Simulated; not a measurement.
# CH3MgN: results and run times by method

CH3MgN has 6 atoms, and is taken here as neutral and with spin multiplicity 1. A run at the CCSD(T)/def2-TZVPP level (136 basis functions) finished in 11 s, on 2 threads of an Arm Neoverse V2.

Neighbour distances: C–N 1.15 Å, C–H 1.07 Å, H–H 0.75 Å. No bond of normal length joins CHN, Mg and H2, which come within 2.79 Å. Single points, run with an electronic-structure code. Settings: def2-TZVPP (136 functions). Each one ran with 2 threads of an Arm Neoverse V2.

| Method | Energy (hartree) | Correlation energy (hartree) | HOMO–LUMO gap (eV) | Wall time | Notes |
| --- | --- | --- | --- | --- | --- |
| PBE-D4 | −294.46128 | – | – | 0.80 s |  |
| r²SCAN-D4 | −294.61059 | – | – | 1.6 s |  |
| B3LYP-D4 | −294.74059 | – | – | 0.95 s |  |
| PBE0-D4 | −294.47913 | – | 4.55 | 0.95 s |  |
| ωB97M-V | −294.65534 | – | – | 3.5 s |  |
| CCSD(T) | −294.25931 | −0.60938 | – | 11 s | 3 frozen orbitals |

At the same numerical settings on the same kind of machine, ωB97M-V took about 2.2 times as long as r²SCAN-D4, and CCSD(T) about 6.9 times. No ratio to r²SCAN-D4 is drawn for B3LYP-D4 or PBE0-D4, because of a very short run.

The CCSD(T) run was launched with `dft run in.yaml --threads 2 --pin off --events-out ev --progress --plain --max-ram 4352MiB`.

Each time is the wall time of a single run on a shared host, where other jobs can slow it. The times of the program are those of a development build of December 2026. Unless noted, its times include a search for a lower state from other starts. The results hold for the settings shown, and need not be converged.
